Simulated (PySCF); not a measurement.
# C4H12Si2 at 2 levels of theory: results, times and hardware

C4H12Si2 (SMILES C=C[SiH2]CC[SiH3]) has 18 atoms, and is taken here as neutral and with spin multiplicity 1. A TDDFT calculation at the PBE0/def2-SVPD level (224 basis functions) finished in 56 s in PySCF, on 1 thread of an Arm Neoverse V1. Every run below took under a minute.

Neighbour distances: Si–C 1.88 to 1.91 Å, C–C 1.32 to 1.53 Å, Si–H 1.46 to 1.47 Å, C–H 1.08 to 1.09 Å. TDDFT calculations with polarisability, run with PySCF 2.14.0 (with in-house routines). Settings: density fitting. Hardware for each run: 1 thread of an Arm Neoverse V1.

| Method | Basis | Lowest singlet excitation (eV) | HOMO–LUMO gap (eV) | Wall time | Notes |
| --- | --- | --- | --- | --- | --- |
| PBE0 | def2-SVPD (224 functions) | 6.31 | 7.22 | 56 s | 6 singlets and 2 triplets |
| ωB97X-D | 6-31++G** (188 functions) | 6.66 | 10.46 | 40 s | 6 singlets; Tamm–Dancoff; continuum solvent, chloroform |

No cost ratio is given, since the runs differ in settings.

Times are wall-clock times, each measured once on a shared host, where other jobs can slow it. Results belong to these settings; their convergence is not shown here.
